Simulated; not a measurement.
# How long does MP2 take for NH2SO2F?

NH2SO2F (SMILES NS(=O)(=O)F) has 7 atoms, and is taken here as neutral and with spin multiplicity 1. A run at the MP2/def2-TZVPP level (194 basis functions) took 5.7 s, on 1 thread of an Arm Neoverse V1. Every run below took under a minute.

Neighbour distances: S–F 1.61 Å, S–O 1.43 Å, N–S 1.63 Å, N–H 1.02 Å. Single points, run with an electronic-structure code. Hardware for each run: 1 thread of an Arm Neoverse V1.

| Method | Basis | Energy (hartree) | Correlation energy (hartree) | HOMO–LUMO gap (eV) | Dipole (D) | Wall time | Notes |
| --- | --- | --- | --- | --- | --- | --- | --- |
| PBE0 | def2-TZVPD (221 functions) | −704.13942 | – | 9.20 | 4.10 | 12 s | also forces |
| MP2 | def2-TZVPP (194 functions) | −703.55919 | −1.12657 | – | – | 5.7 s | 9 frozen orbitals |
| CCSD(T) | def2-SVP (84 functions) | −702.74432 | −0.90622 | – | – | 7.5 s | 9 frozen orbitals |

No ratio to PBE0/def2-TZVPD is drawn for MP2/def2-TZVPP or CCSD(T)/def2-SVP, since the runs differ in settings.

Another geometry was used too. Neighbour distances: S–F 1.62 Å, S–O 1.41 Å, N–S 1.63 Å, N–H 1.00 Å. Single point, computed with an electronic-structure code. Settings: def2-SVP (84 functions); no search from other starts. r²SCAN-D4 took 2.4 s on 1 thread of an Arm Neoverse V1. Result: energy −703.84012 hartree.

The MP2/def2-TZVPP run was launched with `dft run input.yaml --threads 1 --pin off --max-ram 2610MiB --events-out events.jsonl --progress --plain --runs-dir runs`.

Each time is the wall time of a single run on a shared host, where other jobs can slow it. The times of the program are those of a development build of December 2026. Unless noted, its times include a search for a lower state from other starts. Results belong to these settings; their convergence is not shown here.
